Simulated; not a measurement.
# Timings for C2H7BSe: PBE, CCSD(T) and more

C2H7BSe (SMILES CCB[SeH]) has 11 atoms, and is taken here as neutral and with spin multiplicity 1. A run at the CCSD(T)/def2-TZVPP level (239 basis functions) finished in 2.5 min, on 4 threads of an Arm Neoverse V1.

Neighbour distances include: B–Se 1.91 Å, C–C 1.53 Å, B–C 1.56 Å, Se–H 1.47 Å. Single points, run with an electronic-structure code. Each one ran with 4 threads of an Arm Neoverse V1.

| Method | Basis | Energy (hartree) | Correlation energy (hartree) | HOMO–LUMO gap (eV) | Dipole (D) | Wall time | Notes |
| --- | --- | --- | --- | --- | --- | --- | --- |
| PBE-D4 | def2-TZVPP (239 functions) | −2506.36996 | – | 4.60 | 1.11 | 2.5 s | also forces |
| r²SCAN-D4 | def2-TZVPP (239 functions) | −2506.80743 | – | 5.16 | 1.22 | 4.5 s | also forces |
| B3LYP-D4 | def2-TZVPP (239 functions) | −2506.94764 | – | 6.17 | 1.12 | 4.2 s | also forces |
| PBE0-D4 | def2-TZVPP (239 functions) | −2506.47165 | – | 6.59 | – | 2.9 s |  |
| ωB97X-V | def2-TZVPP (239 functions) | −2506.63801 | – | 10.98 | – | 7.5 s |  |
| B2PLYP | def2-TZVPP (239 functions) | −2506.40068 | – | – | – | 5.0 s | 12 frozen orbitals |
| MP2 | def2-QZVPP (470 functions) | −2505.51632 | −1.06408 | – | – | 23 s | 12 frozen orbitals |
| CCSD(T) | def2-TZVPP (239 functions) | −2505.20519 | −0.80511 | – | – | 2.5 min | 12 frozen orbitals |

With matching settings and hardware, r²SCAN-D4/def2-TZVPP took about 1.8 times as long as PBE-D4/def2-TZVPP, and B3LYP-D4/def2-TZVPP about 1.7 times. No ratio to PBE-D4/def2-TZVPP is drawn for the other higher levels, since the runs differ in settings.

The CCSD(T)/def2-TZVPP run was launched with `dft run in.yaml --threads 4 --pin off --events-out ev --progress --plain --max-ram 10444MiB`.

Each time is the wall time of a single run on a host shared with other jobs, which makes it rough. The times of the program are those of a development build of December 2026. Unless noted, its times include a search for a lower state from other starts. Results belong to these settings; their convergence is not shown here.
